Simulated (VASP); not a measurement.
How long does HSE06 take for Mg13Cd3O16?

The system is a periodic cell of composition Mg13Cd3O16. A run at the HSE06 level (64 atoms, 1×1×1 k mesh) took 21 min in VASP, with 1 MPI rank on a virtual AMD Turin.

Cell: 64 atoms, space group P1, edges of 8.664 Å, angles of 90°, 10.16 Å³ per atom. Single points with forces and stress, computed with VASP 6.6.1. Settings: plane waves to 520 eV with PAW (Cd, Mg, O); no spin polarisation.

Method  k mesh         Gap (eV)  Pressure (GPa)  Largest force (eV/Å)  Wall time  Hardware                           Notes
PBEsol  1×1×1 shifted  4.24      0.1             0.127                 3.8 min    1 MPI rank, AMD EPYC 9R14 (Zen 4)
HSE06   1×1×1          3.63      −0.9            0.156                 21 min     1 MPI rank, virtual AMD Turin      PRECFOCK = Fast

No cost ratio is given, since the runs differ in hardware and settings. The time of HSE06 includes a first step with PBE, which took 2.5 min. A busy host probably lengthened the run of HSE06.

Each step of the HSE06 run was launched with:
    mpirun -np 1 vasp_gam > vasp.out

Times are wall-clock times, each measured once on a shared host, where other jobs can slow it. Gaps are read on the k mesh, which can miss the band edges. The 1×1×1 mesh is coarse, and a denser one would cost more. Results belong to these settings; their convergence is not shown here.
